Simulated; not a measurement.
# BSiHCl at 6 levels of theory: results, times and hardware

BSiHCl has 4 atoms, and is taken here with a charge of −1 and with spin multiplicity 1. A run at the CCSD(T)/def2-TZVPPD level (153 basis functions) needed 20 s, on 2 threads of an Arm Neoverse V1. Every run below took under a minute.

Neighbour distances: Si–Cl 2.22 Å, B–Si 1.85 Å, B–H 1.20 Å. Single points, computed with an electronic-structure code. Settings: def2-TZVPPD (153 functions). Hardware for each run: 2 threads of an Arm Neoverse V1.
- PBE-D4: 1.8 s; energy −774.78499 hartree
- r²SCAN-D4: 3.7 s; energy −775.07989 hartree
- B3LYP-D4: 2.6 s; energy −775.20491 hartree
- PBE0-D4: 2.4 s; energy −774.84764 hartree, HOMO–LUMO gap 2.55 eV
- ωB97M-V: 8.5 s; energy −775.10080 hartree
- CCSD(T) (11 frozen orbitals): 20 s; energy −774.15120 hartree, correlation energy −0.46511 hartree

At the same numerical settings on the same kind of machine, r²SCAN-D4 took about 2.1 times as long as PBE-D4, ωB97M-V about 4.8 times and CCSD(T) about 11 times.

The CCSD(T) run was launched with `dft run in.yaml --threads 2 --pin off --events-out ev --progress --plain --max-ram 4352MiB`.

Times are wall-clock times, each measured once on a shared host, where other jobs can slow it. The times of the program are those of a development build of December 2026. Unless noted, its times include a search for a lower state from other starts. The results hold for the settings shown, and need not be converged.
